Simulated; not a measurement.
C8Ta at 7 levels of theory: results, times and hardware

C8Ta has 9 atoms, and is taken here with a charge of +1 and with spin multiplicity 1. A run at the CCSD(T)/def2-SVP level (144 basis functions) took 1.7 min, on 4 threads of an Arm Neoverse V1, building on an earlier run.

Neighbour distances: Ta–C 1.84 Å, C–C 1.28 to 1.33 Å. Single points, computed with an electronic-structure code. Settings: no search from other starts; core potential; started from an earlier run. Hardware for each run: 4 threads of an Arm Neoverse V1.

Method     Basis                      Energy (hartree)  Correlation energy (hartree)  HOMO–LUMO gap (eV)  Wall time  Notes
PBE-D4     def2-TZVP (288 functions)  −360.94940        –                             0.46                4.3 s      also forces
r²SCAN-D4  def2-TZVP (288 functions)  −361.10883        –                             0.65                7.0 s
BHLYP-D4   def2-TZVP (288 functions)  −360.93306        –                             3.81                17 s
LC-ωPBE    def2-TZVP (288 functions)  −360.90197        –                             6.03                13 s
PBE0-D4    def2-TZVP (288 functions)  −360.86418        –                             2.28                9.0 s
MP2        def2-TZVP (288 functions)  −360.19224        −1.49256                      –                   2.5 min    8 frozen orbitals
CCSD(T)    def2-SVP (144 functions)   −359.67767        −1.32904                      –                   1.7 min    8 frozen orbitals

No ratio to PBE-D4/def2-TZVP is drawn for the higher levels, since the runs differ in settings.

The CCSD(T)/def2-SVP run was launched with:
    dft run in.yaml --threads 4 --pin off --events-out ev --progress --plain --max-ram 4787MiB

Times are wall-clock times, each measured once on a host shared with other jobs, which makes it rough. The program was a development build of December 2026, and later builds may differ in speed. Results belong to these settings; their convergence is not shown here.
